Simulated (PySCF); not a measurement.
How long does PBE0 take for C5H10Si2?

C5H10Si2 (SMILES [SiH3]C1=CC([SiH3])C=C1) has 17 atoms, and is taken here as neutral and with spin multiplicity 1. An NMR calculation at the PBE0/pcSseg-1 level (183 basis functions) took 25 s in PySCF, on 1 thread of an Intel Xeon Platinum 8488C (Sapphire Rapids). Every run below took under a minute.

Neighbour distances: Si–C 1.87 to 1.92 Å, C–C 1.36 to 1.48 Å, Si–H 1.49 to 1.50 Å, C–H 1.09 to 1.10 Å. NMR calculation, computed with PySCF 2.14.0 (with in-house routines). Settings: pcSseg-1 (183 functions); density fitting; continuum solvent, dichloromethane. PBE0 took 25 s on 1 thread of an Intel Xeon Platinum 8488C (Sapphire Rapids). Result: mean C shielding 57.8 ppm, mean H shielding 26.29 ppm, HOMO–LUMO gap 5.85 eV.

Neighbour distances: Si–C 1.87 to 1.92 Å, C–C 1.36 to 1.48 Å, Si–H 1.49 to 1.50 Å, C–H 1.09 to 1.10 Å. NMR calculation, computed with PySCF 2.14.0 (with in-house routines). Settings: pcSseg-1 (183 functions); density fitting. PBE took 36 s on 1 thread of an Arm Neoverse V1. Result: mean C shielding 55.6 ppm, mean H shielding 26.26 ppm, HOMO–LUMO gap 3.94 eV.

Times are wall-clock times, each measured once on a host shared with other jobs, which makes it rough. The results hold for the settings shown, and need not be converged.
